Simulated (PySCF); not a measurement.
# C9H8O2 at 2 levels of theory: results, times and hardware

C9H8O2 (SMILES CC(=O)C(=O)c1ccccc1) has 19 atoms, and is taken here as neutral and with spin multiplicity 1. An NMR calculation at the PBE0/pcSseg-1 level (227 basis functions) took 24 s in PySCF, on 1 thread of an AMD EPYC 9R45 (Zen 5). Every run below took under a minute.

Neighbour distances: C–O 1.21 Å, C–C 1.39 to 1.54 Å, C–H 1.09 to 1.10 Å. NMR calculation, run with PySCF 2.14.0 (with in-house routines). Settings: pcSseg-1 (227 functions); density fitting. PBE0 took 24 s on 1 thread of an AMD EPYC 9R45 (Zen 5). Result: mean C shielding 45.4 ppm, mean H shielding 25.31 ppm, HOMO–LUMO gap 4.70 eV.

The geometry is the same as above. Single point, run with PySCF 2.14.0 (with in-house routines). Settings: ma-def2-SVP (238 functions); density fitting. ωB97X-D3(BJ) took 18 s on 1 thread of an AMD EPYC 9R45 (Zen 5). Result: energy −498.06077 hartree, HOMO–LUMO gap 9.25 eV, dipole 2.47 D.

Times are wall-clock times, each measured once on a host shared with other jobs, which makes it rough. Results belong to these settings; their convergence is not shown here.
